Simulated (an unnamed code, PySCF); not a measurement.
C4H4O3 at 15 levels of theory: results, times and hardware

C4H4O3 (SMILES C#COC(=O)OC) has 11 atoms, and is taken here as neutral and with spin multiplicity 1. A run at the CCSD(T)/def2-TZVPP level (273 basis functions) took 2.3 min in the unnamed code, on 4 threads of an Intel Xeon Platinum 8488C (Sapphire Rapids).

Neighbour distances: C–O 1.19 to 1.43 Å, C–C 1.19 Å, C–H 1.06 to 1.09 Å. Single points, computed with the unnamed code. Each run used 4 threads of an Intel Xeon Platinum 8488C (Sapphire Rapids).

Method     Basis                       Energy (hartree)  Correlation energy (hartree)  HOMO–LUMO gap (eV)  Dipole (D)  Wall time  Notes
LDA        def2-TZVPP (273 functions)  −377.56291        –                             5.42                –           0.90 s
BLYP-D4    def2-TZVPP (273 functions)  −380.50816        –                             5.46                –           1.3 s
B97M-V     def2-TZVPP (273 functions)  −380.50888        –                             6.23                –           4.0 s
r²SCAN-D4  def2-TZVPP (273 functions)  −380.37610        –                             6.04                2.19        2.4 s      also forces
HF         def2-SVPD (181 functions)   −378.03878        –                             –                   –           0.55 s
BHLYP-D4   def2-TZVPP (273 functions)  −380.37422        –                             10.36               –           2.0 s
HSE06-D4   def2-TZVPP (273 functions)  −380.13533        –                             7.15                –           2.1 s
PBE0-D4    def2-TZVPP (273 functions)  −380.15406        –                             7.94                –           1.8 s
PBE-QIDH   def2-TZVPP (273 functions)  −380.08651        –                             –                   –           3.8 s      7 frozen orbitals
MP2        def2-QZVPP (519 functions)  −379.88833        −1.40401                      –                   –           16 s       7 frozen orbitals
RPA@PBE    def2-TZVPP (273 functions)  −380.40623        −2.02060                      –                   –           3.6 s      7 frozen orbitals
CCSD(T)    def2-TZVPP (273 functions)  −379.85139        −1.38371                      –                   –           2.3 min    7 frozen orbitals

With matching settings and hardware, PBE-QIDH/def2-TZVPP took about 2.9 times as long as BLYP-D4/def2-TZVPP, RPA@PBE/def2-TZVPP about 2.7 times and CCSD(T)/def2-TZVPP about 100 times. No ratio to BLYP-D4/def2-TZVPP is drawn for r²SCAN-D4/def2-TZVPP or MP2/def2-QZVPP, since the runs differ in settings.

Neighbour distances: C–O 1.19 to 1.43 Å, C–C 1.19 Å, C–H 1.06 to 1.09 Å. Single points with forces, computed with PySCF 2.14.0. Each one ran with 1 thread of an Intel Xeon at 2.5 GHz (Skylake/Cascade Lake).

Method  Basis                     Energy (hartree)  Correlation energy (hartree)  HOMO–LUMO gap (eV)  Dipole (D)  Notes
PBE     3-21G (71 functions)      −377.88290        –                             5.64                2.20
r²SCAN  def2-SVP (118 functions)  −379.92609        –                             6.07                2.21
HF      def2-SVP (118 functions)  −378.01854        –                             15.54               2.05
PBE0    def2-SVP (118 functions)  −379.71124        –                             8.00                2.12
MP2     STO-3G (39 functions)     −373.74419        −0.38097                      –                   –           7 frozen orbitals

The CCSD(T)/def2-TZVPP run was launched with:
    dft run in.yaml --threads 4 --pin off --events-out ev --progress --plain --max-ram 10444MiB

Each time is the wall time of a single run on a host shared with other jobs, which makes it rough. The unnamed code was a development build of December 2026, and later builds may differ in speed. Unless noted, its times include a search for a lower state from other starts. Results belong to these settings; their convergence is not shown here.
